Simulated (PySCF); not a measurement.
# Timings for Re2: r²SCAN, PBE0 and more

Re2 has 2 atoms, and is taken here with a charge of −1 and with spin multiplicity 2. A run at the PBE0 level (64 basis functions) needed 1.7 s in PySCF, on 2 threads of an AMD EPYC 9R45 (Zen 5), building on an earlier run. Every run below took under ten seconds.

Neighbour distances: Re–Re 2.07 Å. Single points with forces, run with PySCF 2.14.0. Settings: Re def2-SVP with ECP60 (64 functions); unrestricted; density fitting; started from an earlier run. Each run used 2 threads of an AMD EPYC 9R45 (Zen 5).

| Method | Energy (hartree) | Wall time |
| --- | --- | --- |
| M06-L | −156.52246 | 2.6 s |
| r²SCAN | −156.52488 | 2.5 s |
| PBE0 | −156.40600 | 1.7 s |
| TPSSh | −156.41658 | 2.3 s |

No ratio to M06-L is drawn for PBE0 or TPSSh, because of a start from an earlier run. The highest filled level lies above zero in at least one run, where the extra charge is then held only by the finite basis.

The PBE0 run was launched with `OMP_NUM_THREADS=2 python run.py`.

Each time is the wall time of a single run on a shared host, where other jobs can slow it. The results hold for the settings shown, and need not be converged.
